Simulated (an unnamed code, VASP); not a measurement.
# What PBE and r²SCAN cost for InAs

The system is a crystal of composition InAs. A run at the r²SCAN level (12 atoms, 4×4×1 k mesh) finished in 14 min in VASP, with 1 MPI rank on a virtual AMD Turin.

Starting cell: 4 atoms, space group Cmcm, edges of 6.292, 6.292 and 4.819 Å, angles of 90°, 90° and 141°, 30.02 Å³ per atom. Relaxation of cell and atoms, computed with the unnamed code. Settings: plane waves to 420 eV with PAW; a 5×5×4 k mesh; no spin polarisation; PBE. Result: relaxed volume 26.13 Å³/atom, no gap.

Another cell: 12 atoms, space group Cmcm, edges of 4.137, 4.137 and 16.950 Å, angles of 90°, 90° and 92.4°, 24.16 Å³ per atom. Single point with forces, stress and field gradients, run with VASP 6.6.1. Settings: plane waves to 440 eV with PAW (As, In_d); a 4×4×1 k mesh; no spin polarisation. r²SCAN took 14 min with 1 MPI rank on a virtual AMD Turin. Result: no gap, pressure −1.9 GPa, largest force 0.294 eV/Å.

The time of r²SCAN includes a first step with PBE, which took 2.4 min. A busy host probably lengthened the run of r²SCAN.

Each step of the r²SCAN run was launched with `mpirun -np 1 vasp_std > vasp.out`.

Times are wall-clock times, each measured once on a shared host, where other jobs can slow it. The results hold for the settings shown, and need not be converged.
